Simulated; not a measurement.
The cost of calculations on CH4BBrS

CH4BBrS has 8 atoms, and is taken here with a charge of +1 and with spin multiplicity 2. A run at the CCSD(T)/def2-TZVPP level (208 basis functions) needed 12 s, on one NVIDIA H100 GPU and 2 threads of an AMD EPYC 7R13 (Zen 3). Every run below took under five minutes.

Neighbour distances include: B–Br 1.93 Å, B–S 1.78 Å, B–C 1.56 Å, S–H 1.34 Å. Single points, run with an electronic-structure code. Settings: unrestricted.

Method     Basis                       Energy (hartree)  Correlation energy (hartree)  Wall time  Hardware                                            Notes
PBE-D4     def2-TZVPP (208 functions)  −3036.81261       –                             31 s       2 threads, AMD EPYC 7R13 (Zen 3)
r²SCAN-D4  def2-TZVPP (208 functions)  −3037.37696       –                             79 s       2 threads, AMD EPYC 7R13 (Zen 3)
B3LYP-D4   def2-TZVPP (208 functions)  −3037.51952       –                             44 s       2 threads, AMD EPYC 7R13 (Zen 3)
PBE0-D4    def2-TZVPP (208 functions)  −3036.93953       –                             39 s       2 threads, AMD EPYC 7R13 (Zen 3)
ωB97M-V    def2-TZVPP (208 functions)  −3037.24445       –                             85 s       2 threads, AMD EPYC 7R13 (Zen 3)
B2PLYP     def2-TZVPP (208 functions)  −3036.87741       –                             35 s       2 threads, AMD EPYC 7R13 (Zen 3)                    16 frozen orbitals
MP2        def2-QZVPP (393 functions)  −3035.70066       −1.03833                      13 s       1 × NVIDIA H100 + 2 threads, AMD EPYC 7R13 (Zen 3)  16 frozen orbitals
CCSD(T)    def2-TZVPP (208 functions)  −3035.36831       −0.76930                      12 s       1 × NVIDIA H100 + 2 threads, AMD EPYC 7R13 (Zen 3)  16 frozen orbitals

No ratio to PBE-D4/def2-TZVPP is drawn for the higher levels, because of different hardware or settings or searches for a lower state. A busy host probably lengthened the run of CCSD(T)/def2-TZVPP.

The CCSD(T)/def2-TZVPP run was launched with:
    dft run in.yaml --threads 2 --pin off --events-out ev --progress --plain --max-ram 32768MiB --backend cuda --devices 0, --max-vram 18GiB

Times are wall-clock times, each measured once on a host shared with other jobs, which makes it rough. Other jobs may have used the GPU too. The times of the program are those of a development build of December 2026. Unless noted, its times include a search for a lower state from other starts. Results belong to these settings; their convergence is not shown here.
